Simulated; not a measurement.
# How long does CCSD(T) take for CH2FLiSi?

CH2FLiSi has 6 atoms, and is taken here as neutral and with spin multiplicity 1. A run at the CCSD(T)/def2-TZVPP level (151 basis functions) took 55 s, on 1 thread of an Intel Xeon at 2.5 GHz (Skylake/Cascade Lake).

Neighbour distances include: Si–F 1.82 Å, Si–C 1.72 Å, Li–Si 2.40 Å, Li–F 1.71 Å. Single points, computed with an electronic-structure code. Each one ran with 1 thread of an Intel Xeon at 2.5 GHz (Skylake/Cascade Lake).
- PBE0 (def2-TZVPD, 155 functions; also forces): 13 s; energy −435.96646 hartree, HOMO–LUMO gap 4.00 eV, dipole 6.69 D
- CCSD(T) (def2-TZVPP, 151 functions; 7 frozen orbitals): 55 s; energy −435.55413 hartree, correlation energy −0.62299 hartree

No ratio is drawn from the two times, since the runs differ in settings.

The CCSD(T)/def2-TZVPP run was launched with `dft run input.yaml --threads 1 --pin off --max-ram 2610MiB --events-out events.jsonl --progress --plain --runs-dir runs`.

Times are wall-clock times, each measured once on a host shared with other jobs, which makes it rough. The program was a development build of December 2026, and later builds may differ in speed. Unless noted, its times include a search for a lower state from other starts. The results hold for the settings shown, and need not be converged.
